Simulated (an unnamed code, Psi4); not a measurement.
# Timings for InOCl2: PBE, CCSD(T) and more

InOCl2 (SMILES [O][In]([Cl])[Cl]) has 4 atoms, and is taken here as neutral and with spin multiplicity 4, which need not be its ground state. A run at the CCSD(T)/def2-SVPD level (109 basis functions) needed 6.7 min in the unnamed code, on 1 thread of an Arm Neoverse V1. Every run below took under ten minutes.

Neighbour distances: In–Cl 2.29 Å, In–O 1.99 Å. Single points, computed with the unnamed code. Settings: unrestricted; core potential.

| Method | Basis | Energy (hartree) | Correlation energy (hartree) | Wall time | Hardware | Notes |
| --- | --- | --- | --- | --- | --- | --- |
| BLYP | def2-SVPD (109 functions) | −1185.24387 | – | 3.6 min | 1 thread, Arm Neoverse V1 |  |
| PBE | def2-SVPD (109 functions) | −1184.84667 | – | 3.3 min | 1 thread, Arm Neoverse V1 |  |
| HF | def2-SVPD (109 functions) | −1182.65371 | – | 53 s | 1 thread, Arm Neoverse V1 |  |
| B3LYP | def2-SVPD (109 functions) | −1185.37794 | – | 85 s | 1 thread, Arm Neoverse V2 |  |
| PBE0 | def2-SVPD (109 functions) | −1184.90008 | – | 1.9 min | 1 thread, Arm Neoverse V1 |  |
| ωB97M-V | def2-SVPD (109 functions) | −1185.16161 | – | 4.8 min | 1 thread, Arm Neoverse V2 |  |
| MP2 | def2-SVPD (109 functions) | −1183.13276 | −0.47905 | 53 s | 1 thread, Arm Neoverse V1 | 15 frozen orbitals |
| RPA@HF | def2-TZVPD (188 functions) | −1183.96409 | −0.90372 | 29 s | 4 threads, Intel Xeon 6975P-C (Granite Rapids) | 15 frozen orbitals |
| CCSD(T) | def2-SVPD (109 functions) | −1183.19269 | −0.53898 | 6.7 min | 1 thread, Arm Neoverse V1 | 15 frozen orbitals |

No ratio to PBE/def2-SVPD is drawn for the higher levels, because of different hardware or settings or searches for a lower state. MP2/def2-SVPD gives 89 % of the correlation energy of CCSD(T)/def2-SVPD.

The geometry is the same as above. Single points, computed with Psi4 1.11. Settings: def2-SVPD (109 functions); unrestricted; core potential. Each run used 1 thread of an Intel Xeon Platinum 8259CL (Cascade Lake).

| Method | Energy (hartree) | Correlation energy (hartree) | Dipole (D) | Notes |
| --- | --- | --- | --- | --- |
| revPBE | −1185.15444 | – | 0.81 | also forces |
| r²SCAN | −1185.26972 | – | 1.15 | also forces |
| B3LYP | −1185.37620 | – | 2.13 | also forces |
| DSD-PBEP86 | −1184.01453 | – | – | 15 frozen orbitals; density fitting for correlation |
| MP2 | −1183.10380 | −0.50192 | – | 15 frozen orbitals |
| MP3 | −1183.14041 | −0.53853 | – | 15 frozen orbitals |

At the same numerical settings on the same kind of machine, B3LYP took about as long as revPBE. No ratio to revPBE is drawn for the other higher levels, since the runs differ in settings.

The CCSD(T)/def2-SVPD run was launched with `dft run in.yaml --threads 1 --pin off --max-ram 2610MiB --events-out events.jsonl --progress --plain --runs-dir runs`.

Each time is the wall time of a single run on a shared host, where other jobs can slow it. The times of the unnamed code are those of a development build of December 2026. Unless noted, its times include a search for a lower state from other starts. Results belong to these settings; their convergence is not shown here.
